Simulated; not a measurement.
# Hf18GaC3H11O37 at 3 levels of theory: results, times and hardware

The system is a slab of composition Hf18GaC3H11O37. A run at the HSE06-D3(BJ) level (70 atoms, 1×1×1 k mesh) finished in 16 s, on one NVIDIA H100 GPU and 4 threads of an AMD EPYC 7R13 (Zen 3). Every run below took under a minute.

Cell: 70 atoms, edges of 10.776, 10.776 and 19.899 Å, angles of 90°, 90° and 60°. Single points, computed with an electronic-structure code. Settings: a 1×1×1 k mesh; no spin polarisation. Each run used one NVIDIA H100 GPU and 4 threads of an AMD EPYC 7R13 (Zen 3).

| Method | Basis | Gap (eV) | Largest force (eV/Å) | Wall time | Notes |
| --- | --- | --- | --- | --- | --- |
| PBE-D3(BJ) | PAW, 420 eV | 3.12 | 1.136 | 2.4 s | also forces |
| r²SCAN+rVV10 | PAW, 500 eV | 3.49 | 1.306 | 13 s | also forces |
| HSE06-D3(BJ) | PAW, 420 eV | 4.52 | – | 16 s |  |

No ratio to PBE-D3(BJ) is drawn for r²SCAN+rVV10 or HSE06-D3(BJ), since the runs differ in settings. The gap is 1.40 eV wider with HSE06-D3(BJ) than with PBE-D3(BJ). The forces show that the atoms are well away from equilibrium.

Each time is the wall time of a single run on a host shared with other jobs, which makes it rough. Other jobs may have used the GPU too. The program was a development build of December 2026, and later builds may differ in speed. Gaps lie between the cell's highest filled and lowest empty level on the k mesh. Results belong to these settings; their convergence is not shown here.
